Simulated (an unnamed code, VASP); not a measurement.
# Cs2NaSbCl6: results and run times by method

The system is a crystal of composition Cs2NaSbCl6.

Cell: 10 atoms, space group Fm-3m, edges of 7.750 Å, angles of 60°, 32.91 Å³ per atom. Single points with forces and stress, run with the unnamed code. Settings: plane waves to 420 eV with PAW; a 4×4×4 k mesh; no spin polarisation.
- PBE: 9.9 s on 2 threads of an Arm Neoverse N1; gap 3.06 eV, pressure 0.1 GPa, largest force 0.030 eV/Å
- PBEsol (also Bader charges and fields on a grid): 31 s on 2 threads of an Arm Neoverse V1; gap 2.98 eV, pressure −1.3 GPa, largest force 0.109 eV/Å

No cost ratio is given, since the runs differ in hardware and settings.

Another cell: 10 atoms, space group Fm-3m, edges of 7.690 Å, angles of 60°, 32.15 Å³ per atom. Single point with forces, stress and fields on a grid, computed with VASP 6.6.1. Settings: plane waves to 520 eV with PAW (Cl, Cs_sv, Na_pv, Sb); a 4×4×4 k mesh; no spin polarisation. r²SCAN result: gap 3.38 eV, pressure −1.1 GPa, largest force 0.328 eV/Å.

r²SCAN includes a first step with PBE.

Each step of the r²SCAN run was launched with `mpirun -np 1 vasp_std > vasp.out`.

Times are wall-clock times, each measured once on a shared host, where other jobs can slow it. The unnamed code was a development build of December 2026, and later builds may differ in speed. Gaps are read on the k mesh, which can miss the band edges. Results belong to these settings; their convergence is not shown here.
